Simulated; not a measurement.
# GeH2ClF2: results and run times by method

GeH2ClF2 has 6 atoms, and is taken here as neutral and with spin multiplicity 2. A geometry optimisation at the PBE0-D4/def2-SVP level (88 basis functions) took 1.7 min, on 4 threads of an Arm Neoverse V1.

Neighbour distances at the start: Ge–F 1.74 Å, Cl–F 1.58 Å, Ge–H 1.55 Å. No bond of normal length joins GeH2F and ClF, which come within 3.41 Å. Geometry optimisation, computed with an electronic-structure code. Settings: def2-SVP (88 functions); unrestricted. PBE0-D4 took 1.7 min on 4 threads of an Arm Neoverse V1. Result: energy −2736.92446 hartree, dipole 2.84 D.

Neighbour distances at the start: Ge–F 1.74 Å, Cl–F 1.60 Å, Ge–H 1.56 Å. No bond of normal length joins GeH2F and ClF, which come within 2.87 Å. Geometry optimisation, computed with an electronic-structure code. Settings: def2-SVP (88 functions); unrestricted. LDA took 28 s on 2 threads of an Arm Neoverse V1. Result: energy −2731.58374 hartree, dipole 2.15 D.

The PBE0-D4 run was launched with `dft run input.yaml --threads 4 --pin off --max-ram 5120MiB --backend cpu --events-out ev --progress --plain --runs-dir out`.

Each time is the wall time of a single run on a shared host, where other jobs can slow it. The program was a development build of December 2026, and later builds may differ in speed. Unless noted, its times include a search for a lower state from other starts. The results hold for the settings shown, and need not be converged.
